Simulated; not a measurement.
# The cost of calculations on Al48SiN48

The system is a supercell of composition Al48SiN48 with a charge of −1 per cell. A run at the HSE06 level (97 atoms, 1×1×1 shifted k mesh) finished in 26 s, on one NVIDIA GB200 GPU and 8 threads of an Arm Neoverse V2. Every run below took under a minute.

Cell: 97 atoms, edges of 9.341, 10.787 and 9.967 Å, angles of 90°, 10.35 Å³ per atom. Single point with forces, populations and analysis of states, run with an electronic-structure code. Settings: plane waves to 420 eV with PAW; a 1×1×1 shifted k mesh; spin-polarised; symmetry off. HSE06 took 26 s on one NVIDIA GB200 GPU and 8 threads of an Arm Neoverse V2. Result: gap 1.96 eV, largest force 0.191 eV/Å, net moment 1.00 μB.

Starting cell: 97 atoms, edges of 9.341, 10.787 and 9.967 Å, angles of 90°, 10.35 Å³ per atom. Its atoms' positions may differ from those above. Relaxation of the atoms, run with an electronic-structure code. Further output: populations. Settings: plane waves to 420 eV with PAW; a 1×1×1 shifted k mesh; spin-polarised; symmetry off. PBEsol took 17 s on one NVIDIA GB200 GPU and 8 threads of an Arm Neoverse V2. Result: gap 0.85 eV, net moment 1.00 μB.

The HSE06 run was launched with `dft run in.yaml --threads 8 --pin off --max-ram 118750MiB --runs-dir r --events-out ev --progress --plain --backend cuda --devices 0, --max-vram 170GiB`.

Each time is the wall time of a single run on a host shared with other jobs, which makes it rough. Other jobs may have used the GPU too. The program was a development build of December 2026, and later builds may differ in speed. With spin, its times can include a search for a lower state. Gaps lie between the cell's highest filled and lowest empty level on the k mesh. Some runs may not have reached the lowest state. Results belong to these settings; their convergence is not shown here.
